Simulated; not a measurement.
# What PBE and CCSD(T) cost for CH4BClSi

CH4BClSi (SMILES CB=[SiH]Cl) has 8 atoms, and is taken here as neutral and with spin multiplicity 1. A run at the CCSD(T)/def2-TZVPP level (202 basis functions) needed 60 s, on 2 threads of an Intel Xeon Platinum 8259CL (Cascade Lake).

Neighbour distances include: Si–Cl 2.07 Å, B–Si 1.88 Å, B–C 1.52 Å, Si–H 1.49 Å. Single points, run with an electronic-structure code. Settings: def2-TZVPP (202 functions). Each run used 2 threads of an Intel Xeon Platinum 8259CL (Cascade Lake).
- PBE-D4: 3.1 s; energy −814.62568 hartree
- r²SCAN-D4: 5.0 s; energy −814.95611 hartree
- B3LYP-D4: 3.5 s; energy −815.10891 hartree
- PBE0-D4: 3.8 s; energy −814.69892 hartree, HOMO–LUMO gap 3.07 eV
- ωB97M-V: 9.5 s; energy −814.96955 hartree
- CCSD(T) (12 frozen orbitals): 60 s; energy −813.95745 hartree, correlation energy −0.65000 hartree

On like hardware and at like settings, r²SCAN-D4 took about 1.6 times as long as PBE-D4, ωB97M-V about 3.1 times and CCSD(T) about 19 times.

The CCSD(T) run was launched with `dft run in.yaml --threads 2 --pin off --events-out ev --progress --plain --max-ram 4352MiB`.

Each time is the wall time of a single run on a shared host, where other jobs can slow it. The times of the program are those of a development build of December 2026. Unless noted, its times include a search for a lower state from other starts. The results hold for the settings shown, and need not be converged.
